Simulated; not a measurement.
What LDA and CCSD(T) cost for CH8GeN2

CH8GeN2 (SMILES NC[NH][GeH3]) has 12 atoms, and is taken here as neutral and with spin multiplicity 1. A run at the CCSD(T)/def2-TZVPP level (253 basis functions) needed 3.4 min, on 4 threads of an Arm Neoverse V1. Every run below took under five minutes.

Neighbour distances include: Ge–N 1.84 Å, C–N 1.44 to 1.45 Å, Ge–H 1.54 to 1.55 Å, N–H 1.01 Å. Single points, run with an electronic-structure code. Each one ran with 4 threads of an Arm Neoverse V1.

Method     Basis                       Energy (hartree)  Correlation energy (hartree)  HOMO–LUMO gap (eV)  Dipole (D)  Wall time  Notes
LDA        def2-TZVPP (253 functions)  −2225.00917       –                             4.94                –           1.2 s
BLYP-D4    def2-TZVPP (253 functions)  −2229.47894       –                             5.06                –           2.0 s
B97M-V     def2-TZVPP (253 functions)  −2229.07228       –                             5.71                –           9.0 s
r²SCAN-D4  def2-TZVPP (253 functions)  −2229.38023       –                             5.81                0.96        4.8 s      also forces
BHLYP-D4   def2-TZVPP (253 functions)  −2229.37233       –                             9.35                –           2.9 s
HSE06-D4   def2-TZVPP (253 functions)  −2229.03369       –                             6.52                –           3.3 s
PBE0-D4    def2-TZVPP (253 functions)  −2229.04231       –                             7.29                –           3.0 s
B2PLYP     def2-TZVPP (253 functions)  −2228.97920       –                             –                   –           5.5 s      12 frozen orbitals
MP2        def2-QZVPP (500 functions)  −2228.06714       −1.17489                      –                   –           25 s       12 frozen orbitals
RPA@PBE    def2-TZVPP (253 functions)  −2228.19405       −1.41267                      –                   –           5.5 s      12 frozen orbitals
CCSD(T)    def2-TZVPP (253 functions)  −2227.78051       −0.93828                      –                   –           3.4 min    12 frozen orbitals

On like hardware and at like settings, B2PLYP/def2-TZVPP took about 4.4 times as long as LDA/def2-TZVPP, RPA@PBE/def2-TZVPP about 4.4 times and CCSD(T)/def2-TZVPP about 160 times. No ratio to LDA/def2-TZVPP is drawn for r²SCAN-D4/def2-TZVPP or MP2/def2-QZVPP, since the runs differ in settings.

The CCSD(T)/def2-TZVPP run was launched with:
    dft run in.yaml --threads 4 --pin off --events-out ev --progress --plain --max-ram 10444MiB

Times are wall-clock times, each measured once on a host shared with other jobs, which makes it rough. The times of the program are those of a development build of December 2026. Unless noted, its times include a search for a lower state from other starts. Results belong to these settings; their convergence is not shown here.
